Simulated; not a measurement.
# How long does HSE06 take for W17S35Cl?

The system is a supercell of composition W17S35Cl with a charge of −3 per cell. A run at the HSE06 level (53 atoms, 1×1×1 shifted k mesh) finished in 22 s, on one NVIDIA H100 GPU and 2 threads of an AMD EPYC 7R13 (Zen 3), building on an earlier run. Every run below took under a minute.

Cell: 53 atoms, edges of 9.381, 9.381 and 12.165 Å, angles of 90°, 90° and 120°, 17.49 Å³ per atom. Single points with forces, computed with an electronic-structure code. Settings: a 1×1×1 shifted k mesh; no spin polarisation. Hardware for each run: one NVIDIA H100 GPU and 2 threads of an AMD EPYC 7R13 (Zen 3).

| Method | Basis | Gap (eV) | Largest force (eV/Å) | Wall time | Notes |
| --- | --- | --- | --- | --- | --- |
| PBE | PAW (an earlier set), 550 eV | 0.30 | 0.009 | 2.8 s |  |
| r²SCAN | PAW (an earlier set), 500 eV | 0.36 | 0.319 | 3.5 s |  |
| HSE06 | PAW (an earlier set), 420 eV | – | 0.555 | 22 s | started from an earlier run; also populations and analysis of states |

No ratio to PBE is drawn for r²SCAN or HSE06, since the runs differ in settings. At one k point in this cell, the results of HSE06 may be off.

Each time is the wall time of a single run on a shared host, where other jobs can slow it. Other jobs may have used the GPU too. The times of the program are those of a development build of December 2026. Gaps lie between the cell's highest filled and lowest empty level on the k mesh. The 1×1×1 mesh is coarse, and a denser one would cost more. The results hold for the settings shown, and need not be converged.
